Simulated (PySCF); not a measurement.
# Timings for C2H4BrNO2Si2: B3LYP and PBE0

C2H4BrNO2Si2 (SMILES N#CC1O[SiH2]O[SiH]1Br) has 12 atoms, and is taken here as neutral and with spin multiplicity 1. A run at the PBE0/def2-TZVP level (301 basis functions) needed 67 s in PySCF, on 1 thread of an Intel Xeon at 2.7 GHz.

Neighbour distances include: Si–Br 2.20 Å, Si–O 1.66 to 1.68 Å, Si–C 1.95 Å, C–O 1.41 Å. Single points, run with PySCF 2.14.0 (with in-house routines). Settings: density fitting; continuum solvent, chloroform. Each run used 1 thread of an Intel Xeon at 2.7 GHz.

| Method | Basis | Energy (hartree) | HOMO–LUMO gap (eV) | Dipole (D) | Wall time |
| --- | --- | --- | --- | --- | --- |
| B3LYP | cc-pVDZ (153 functions) | −3437.13207 | 7.53 | 4.58 | 23 s |
| PBE0 | def2-TZVP (301 functions) | −3436.39682 | 7.81 | 4.97 | 67 s |

No ratio is drawn from the two times, since the runs differ in settings.

Times are wall-clock times, each measured once on a host shared with other jobs, which makes it rough. Results belong to these settings; their convergence is not shown here.
